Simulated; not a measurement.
# NHSO2: results and run times by method

NHSO2 (SMILES [H]N=[O+]S[O-]) has 5 atoms, and is taken here as neutral and with spin multiplicity 1. A run at the r²SCAN-D4/def2-SVP level (65 basis functions) needed 2.5 s, on 1 thread of an Intel Xeon at 2.5 GHz (Skylake/Cascade Lake).

Neighbour distances: S–O 1.45 to 1.61 Å, N–O 1.30 Å, N–H 1.03 Å. Single points, computed with an electronic-structure code. Each one ran with 1 thread of an Intel Xeon at 2.5 GHz (Skylake/Cascade Lake).
- r²SCAN-D4 (def2-SVP, 65 functions; no search from other starts): 2.5 s; energy −603.42171 hartree
- HF (STO-3G, 25 functions): 0.39 s; energy −594.86498 hartree

No cost ratio is given, since the runs differ in settings.

The r²SCAN-D4/def2-SVP run was launched with `dft run input.yaml --threads 1 --pin off --max-ram 2610MiB --events-out events.jsonl --progress --plain --runs-dir runs`.

Each time is the wall time of a single run on a shared host, where other jobs can slow it. The times of the program are those of a development build of December 2026. Unless noted, its times include a search for a lower state from other starts. The results hold for the settings shown, and need not be converged.
